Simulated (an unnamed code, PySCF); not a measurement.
What CCSD(T) cost for C5H7ClO

C5H7ClO (SMILES ClC1=CCCCO1) has 14 atoms, and is taken here as neutral and with spin multiplicity 1. A run at the CCSD(T)/def2-SVP level (137 basis functions) took 25 s in the unnamed code, on 4 threads of an Arm Neoverse V1.

Neighbour distances: C–Cl 1.72 Å, C–O 1.35 to 1.42 Å, C–C 1.33 to 1.53 Å, C–H 1.08 to 1.10 Å. NMR calculations with field gradients, computed with PySCF 2.14.0 (with in-house routines). Settings: density fitting. Each run used 1 thread of an Intel Xeon Platinum 8488C (Sapphire Rapids).

Method  Basis                     Mean C shielding (ppm)  Mean H shielding (ppm)  HOMO–LUMO gap (eV)
BP86    pcseg-1 (137 functions)   116.2                   28.77                   5.00
PBE0    pcSseg-1 (161 functions)  110.9                   28.71                   7.16

Another geometry was used too. Neighbour distances: C–Cl 1.74 Å, C–O 1.34 to 1.43 Å, C–C 1.35 to 1.53 Å, C–H 1.09 to 1.11 Å. Single points, run with the unnamed code. Hardware for each run: 4 threads of an Arm Neoverse V1.

Method   Basis                       Energy (hartree)  Correlation energy (hartree)  Wall time  Notes
MP2      def2-TZVPP (326 functions)  −729.10964        −1.24607                      10 s       11 frozen orbitals
CCSD(T)  def2-SVP (137 functions)    −728.49186        −1.09058                      25 s       11 frozen orbitals

No cost ratio is given, since the runs differ in settings.

Neighbour distances: C–Cl 1.72 Å, C–O 1.35 to 1.42 Å, C–C 1.33 to 1.53 Å, C–H 1.08 to 1.10 Å. Single point, computed with the unnamed code. Settings: def2-SVP (137 functions); no search from other starts. r²SCAN-D4 took 2.1 s on 4 threads of an Arm Neoverse V1. Result: energy −729.61931 hartree.

The CCSD(T)/def2-SVP run was launched with:
    dft run input.yaml --threads 4 --pin off --max-ram 7830MiB --events-out events.jsonl --progress --plain --runs-dir runs

Times are wall-clock times, each measured once on a shared host, where other jobs can slow it. The times of the unnamed code are those of a development build of December 2026. Unless noted, its times include a search for a lower state from other starts. Results belong to these settings; their convergence is not shown here.
